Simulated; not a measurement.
# How long does PBE0 take for Sn12H6O20F12?

Sn12H6O20F12 has 50 atoms, and is taken here with a charge of +3 and with spin multiplicity 2. A run at the PBE0-D4/def2-SVP level (790 basis functions) needed 45 s, on one NVIDIA H100 GPU and 11 threads of an AMD EPYC 7R13 (Zen 3).

Neighbour distances: Sn–Sn 3.24 to 3.32 Å, Sn–F 1.90 to 1.91 Å, Sn–O 2.05 to 2.11 Å, O–H 0.97 Å. Single points, computed with an electronic-structure code. Settings: def2-SVP (790 functions); unrestricted; no search from other starts; density fitting; core potential. Each run used one NVIDIA H100 GPU and 11 threads of an AMD EPYC 7R13 (Zen 3).

| Method | Energy (hartree) | Wall time | Notes |
| --- | --- | --- | --- |
| LDA | −5253.71388 | 18 s | started from an earlier run |
| PBE-D4 | −5273.24295 | 18 s | started from an earlier run |
| PBE0-D4 | −5273.17900 | 45 s |  |

No ratio to PBE-D4 is drawn for PBE0-D4, since the runs differ in settings.

The PBE0-D4 run was launched with `dft run in.yaml --threads 11 --pin off --events-out ev --progress --plain --max-ram 174080MiB --backend cuda --devices 0, --max-vram 75GiB`.

Times are wall-clock times, each measured once on a host shared with other jobs, which makes it rough. The times of the program are those of a development build of December 2026. The results hold for the settings shown, and need not be converged.
